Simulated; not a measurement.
# C3H10BNSi at 2 levels of theory: results, times and hardware

C3H10BNSi (SMILES BNC1C[SiH2]C1) has 16 atoms, and is taken here as neutral and with spin multiplicity 1. A run at the r²SCAN-D4/def2-SVP level (138 basis functions) took 1.9 s, on 4 threads of an Arm Neoverse V1. Every run below took under ten seconds.

Neighbour distances include: Si–C 1.91 Å, C–N 1.44 Å, C–C 1.55 Å, B–N 1.38 Å. Single points, run with an electronic-structure code. Each one ran with 4 threads of an Arm Neoverse V1.
- r²SCAN-D4 (def2-SVP, 138 functions; no search from other starts): 1.9 s; energy −489.04520 hartree
- HF (STO-3G, 44 functions): 0.16 s; energy −481.80574 hartree

No cost ratio is given, since the runs differ in settings.

The r²SCAN-D4/def2-SVP run was launched with `dft run input.yaml --threads 4 --pin off --max-ram 7830MiB --events-out events.jsonl --progress --plain --runs-dir runs`.

Times are wall-clock times, each measured once on a shared host, where other jobs can slow it. The program was a development build of December 2026, and later builds may differ in speed. Unless noted, its times include a search for a lower state from other starts. The results hold for the settings shown, and need not be converged.
